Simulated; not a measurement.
# Timings for CClLiO: r²SCAN, CCSD(T) and more

CClLiO (SMILES O=[C+][Li-][Cl]) has 4 atoms, and is taken here as neutral and with spin multiplicity 1. A run at the CCSD(T)/def2-TZVPP level (123 basis functions) needed 19 s, on 1 thread of an AMD EPYC (Zen 3). Every run below took under a minute.

Neighbour distances: Li–Cl 2.02 Å, C–O 1.12 Å, Li–C 2.20 Å. Single points, computed with an electronic-structure code. Each run used 1 thread of an AMD EPYC (Zen 3).
- PBE0 (def2-TZVPD, 140 functions; also forces): 8.4 s; energy −580.88223 hartree, HOMO–LUMO gap 4.29 eV, dipole 7.69 D
- CCSD(T) (def2-TZVPP, 123 functions; 7 frozen orbitals): 19 s; energy −580.47516 hartree, correlation energy −0.63774 hartree

No ratio is drawn from the two times, since the runs differ in settings.

Another geometry was used too. Neighbour distances: Li–Cl 1.98 Å, C–O 1.12 Å, Li–C 2.17 Å. Single point, run with an electronic-structure code. Settings: def2-SVP (55 functions); no search from other starts. r²SCAN-D4 took 2.2 s on 1 thread of an AMD EPYC (Zen 3). Result: energy −580.78395 hartree.

The CCSD(T)/def2-TZVPP run was launched with `dft run input.yaml --threads 1 --pin off --max-ram 2610MiB --events-out events.jsonl --progress --plain --runs-dir runs`.

Each time is the wall time of a single run on a shared host, where other jobs can slow it. The times of the program are those of a development build of December 2026. Unless noted, its times include a search for a lower state from other starts. Results belong to these settings; their convergence is not shown here.
